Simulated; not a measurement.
# BSiNH3BrCl: results and run times by method

BSiNH3BrCl (SMILES ClB[NH+]=[SiH]Br) has 8 atoms, and is taken here with a charge of +1 and with spin multiplicity 1. A run at the CCSD(T)/def2-SVP level (111 basis functions) finished in 6.6 s, on 2 threads of an Intel Xeon 6975P-C (Granite Rapids). Every run below took under ten seconds.

Neighbour distances include: Si–Br 2.12 Å, B–Cl 1.72 Å, Si–N 1.67 Å, B–N 1.47 Å. Single points, computed with an electronic-structure code. Each one ran with 2 threads of an Intel Xeon 6975P-C (Granite Rapids).
- PBE0 (def2-TZVPD, 247 functions; also forces): 6.6 s; energy −3404.48781 hartree, HOMO–LUMO gap 5.26 eV
- MP2 (def2-TZVPP, 236 functions; 21 frozen orbitals): 3.9 s; energy −3402.52283 hartree, correlation energy −0.85834 hartree
- CCSD(T) (def2-SVP, 111 functions; 21 frozen orbitals): 6.6 s; energy −3401.73827 hartree, correlation energy −0.74625 hartree

No ratio to PBE0/def2-TZVPD is drawn for MP2/def2-TZVPP or CCSD(T)/def2-SVP, since the runs differ in settings.

Another geometry was used too. Neighbour distances include: Si–Br 2.16 Å, B–Cl 1.68 Å, Si–N 1.69 Å, B–N 1.45 Å. Single point, computed with an electronic-structure code. Settings: def2-SVP (111 functions); no search from other starts. r²SCAN-D4 took 1.1 s on 2 threads of an Intel Xeon 6975P-C (Granite Rapids). Result: energy −3404.37736 hartree, HOMO–LUMO gap 3.68 eV.

The CCSD(T)/def2-SVP run was launched with `dft run input.yaml --threads 2 --pin off --max-ram 4350MiB --events-out events.jsonl --progress --plain --runs-dir runs`.

Times are wall-clock times, each measured once on a host shared with other jobs, which makes it rough. The program was a development build of December 2026, and later builds may differ in speed. Unless noted, its times include a search for a lower state from other starts. The results hold for the settings shown, and need not be converged.
